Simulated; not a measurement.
# Timings for CH6FNOSi: PBE, CCSD(T) and more

CH6FNOSi (SMILES N[SiH2]C(O)F) has 11 atoms, and is taken here as neutral and with spin multiplicity 1. A run at the CCSD(T)/def2-TZVPP level (250 basis functions) needed 3.0 min, on 4 threads of an Arm Neoverse V2. Every run below took under five minutes.

Neighbour distances include: Si–N 1.73 Å, Si–C 1.91 Å, C–F 1.41 Å, C–O 1.37 Å. Single points, run with an electronic-structure code. Each one ran with 4 threads of an Arm Neoverse V2.

| Method | Basis | Energy (hartree) | Correlation energy (hartree) | HOMO–LUMO gap (eV) | Dipole (D) | Wall time | Notes |
| --- | --- | --- | --- | --- | --- | --- | --- |
| PBE-D4 | def2-TZVPP (250 functions) | −560.74091 | – | 5.53 | 3.00 | 2.5 s | also forces |
| r²SCAN-D4 | def2-TZVPP (250 functions) | −561.02144 | – | 6.32 | 3.08 | 4.9 s | also forces |
| PBE0-D4 | def2-TZVPP (250 functions) | −560.77526 | – | 7.81 | – | 2.8 s |  |
| ωB97M-V | def2-TZVPP (250 functions) | −561.06782 | – | 11.65 | 3.17 | 11 s | also forces |
| ωB97X-V | def2-TZVPP (250 functions) | −561.04612 | – | 12.16 | – | 7.5 s |  |
| B2PLYP | def2-TZVPP (250 functions) | −560.87635 | – | – | – | 5.5 s | 9 frozen orbitals |
| MP2 | def2-QZVPP (478 functions) | −560.29518 | −1.07952 | – | – | 23 s | 9 frozen orbitals |
| CCSD(T) | def2-TZVPP (250 functions) | −560.26332 | −1.06930 | – | – | 3.0 min | 9 frozen orbitals |

With matching settings and hardware, r²SCAN-D4/def2-TZVPP took about 2.0 times as long as PBE-D4/def2-TZVPP, and ωB97M-V/def2-TZVPP about 4.5 times. No ratio to PBE-D4/def2-TZVPP is drawn for the other higher levels, since the runs differ in settings.

The CCSD(T)/def2-TZVPP run was launched with `dft run in.yaml --threads 4 --pin off --events-out ev --progress --plain --max-ram 10444MiB`.

Times are wall-clock times, each measured once on a host shared with other jobs, which makes it rough. The times of the program are those of a development build of December 2026. Unless noted, its times include a search for a lower state from other starts. The results hold for the settings shown, and need not be converged.
